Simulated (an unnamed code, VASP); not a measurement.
# Timings for Si15: r²SCAN

The system is a supercell of composition Si15 with a charge of +2 per cell. A relaxation of the atoms at the r²SCAN level (15 atoms, 2×2×2 k mesh) needed 83 s in the unnamed code, on 8 threads of an Intel Xeon at 2.5 GHz (Skylake/Cascade Lake).

Starting cell: 15 atoms, edges of 7.699 Å, angles of 60°, 21.51 Å³ per atom. Relaxation of the atoms, computed with the unnamed code. Further output: fields on a grid. Settings: plane waves to 500 eV with PAW; a 2×2×2 k mesh; no spin polarisation. r²SCAN took 83 s on 8 threads of an Intel Xeon at 2.5 GHz (Skylake/Cascade Lake). Result: gap 1.65 eV.

Another structure of this composition: 15 atoms, edges of 7.640 Å, angles of 60°, 21.02 Å³ per atom. Single point with forces and stress, computed with VASP 6.6.1. Settings: plane waves to 520 eV with PAW (Si); a 3×3×3 k mesh; no spin polarisation; LDA. Result: largest force 0.005 eV/Å.

The r²SCAN run was launched with `dft run input.yaml --threads 8 --pin off --max-ram 20480MiB --backend cpu --events-out ev --progress --plain --runs-dir out`.

Each time is the wall time of a single run on a shared host, where other jobs can slow it. The unnamed code was a development build of December 2026, and later builds may differ in speed. Gaps lie between the cell's highest filled and lowest empty level on the k mesh. Results belong to these settings; their convergence is not shown here.
